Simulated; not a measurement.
# What HF and r²SCAN cost for C2H4ClMg

C2H4ClMg has 8 atoms, and is taken here as neutral and with spin multiplicity 2. A run at the r²SCAN-D4/def2-SVP level (84 basis functions) finished in 2.6 s, on 2 threads of an Arm Neoverse V1. Every run below took under ten seconds.

Neighbour distances include: Mg–Cl 2.40 Å, C–Cl 1.80 Å, Mg–C 2.07 to 2.71 Å, C–C 1.47 Å. Single points, run with an electronic-structure code. Settings: unrestricted. Each one ran with 2 threads of an Arm Neoverse V1.
- r²SCAN-D4 (def2-SVP, 84 functions; no search from other starts): 2.6 s; energy −738.43602 hartree
- HF (STO-3G, 32 functions): 0.14 s; energy −728.77508 hartree

No cost ratio is given, since the runs differ in settings.

The r²SCAN-D4/def2-SVP run was launched with `dft run input.yaml --threads 2 --pin off --max-ram 4350MiB --events-out events.jsonl --progress --plain --runs-dir runs`.

Each time is the wall time of a single run on a host shared with other jobs, which makes it rough. The program was a development build of December 2026, and later builds may differ in speed. Unless noted, its times include a search for a lower state from other starts. The results hold for the settings shown, and need not be converged.
